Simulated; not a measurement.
# AlHS at 9 levels of theory: results, times and hardware

AlHS has 3 atoms, and is taken here as neutral and with spin multiplicity 3, which need not be its ground state. A run at the B2PLYP/def2-QZVPP level (170 basis functions) finished in 61 s, on 1 thread of an Arm Neoverse V1.

Neighbour distances: Al–S 2.00 Å, Al–H 1.57 Å. Single points, computed with an electronic-structure code. Settings: def2-QZVPP (170 functions); unrestricted. Hardware for each run: 1 thread of an Arm Neoverse V1.

| Method | Energy (hartree) | Wall time | Notes |
| --- | --- | --- | --- |
| BLYP | −641.14487 | 33 s |  |
| PBE | −640.83129 | 28 s |  |
| B97M-V | −640.97667 | 2.0 min |  |
| r²SCAN | −641.08660 | 68 s |  |
| HF | −639.97574 | 35 s |  |
| B3LYP | −641.17900 | 37 s |  |
| PBE0 | −640.88496 | 24 s |  |
| ωB97M-V | −641.08936 | 55 s |  |
| B2PLYP | −640.89525 | 61 s | 10 frozen orbitals |

No ratio to PBE is drawn for the higher levels, because of searches for a lower state.

The B2PLYP run was launched with `dft run in.yaml --threads 1 --pin off --events-out ev --progress --plain --max-ram 2393MiB`.

Each time is the wall time of a single run on a shared host, where other jobs can slow it. The times of the program are those of a development build of December 2026. Unless noted, its times include a search for a lower state from other starts. Results belong to these settings; their convergence is not shown here.
